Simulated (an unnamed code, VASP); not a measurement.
# The cost of calculations on Be3WN4

The system is a crystal of composition Be3WN4. A relaxation of cell and atoms at the r²SCAN+rVV10 level (8 atoms, 6×6×6 k mesh) finished in 18 min in VASP, with 1 MPI rank on an AMD EPYC (Zen 5).

Starting cell: 8 atoms, space group P-43m, edges of 4.648 Å, angles of 90°, 12.55 Å³ per atom. Relaxation of cell and atoms, run with VASP 6.6.1. Settings: plane waves to 660 eV with PAW (Be, N, W_sv); a 6×6×6 k mesh; no spin polarisation. r²SCAN+rVV10 took 18 min with 1 MPI rank on an AMD EPYC (Zen 5). Result: relaxed volume 12.63 Å³/atom, gap 4.03 eV.

The time of r²SCAN+rVV10 includes a first relaxation with PBE, which took 2.7 min.

Starting cell: 8 atoms, space group P-43m, edges of 4.382 Å, angles of 90°, 10.52 Å³ per atom. Relaxation of cell and atoms, run with the unnamed code. Settings: plane waves to 420 eV with PAW; a 6×6×6 k mesh; no spin polarisation; PBEsol. Result: relaxed volume 12.55 Å³/atom, gap 3.67 eV.

Each step of the r²SCAN+rVV10 run was launched with `mpirun -np 1 vasp_std > vasp.out`.

Times are wall-clock times, each measured once on a host shared with other jobs, which makes it rough. Gaps are read on the k mesh, which can miss the band edges. Results belong to these settings; their convergence is not shown here.
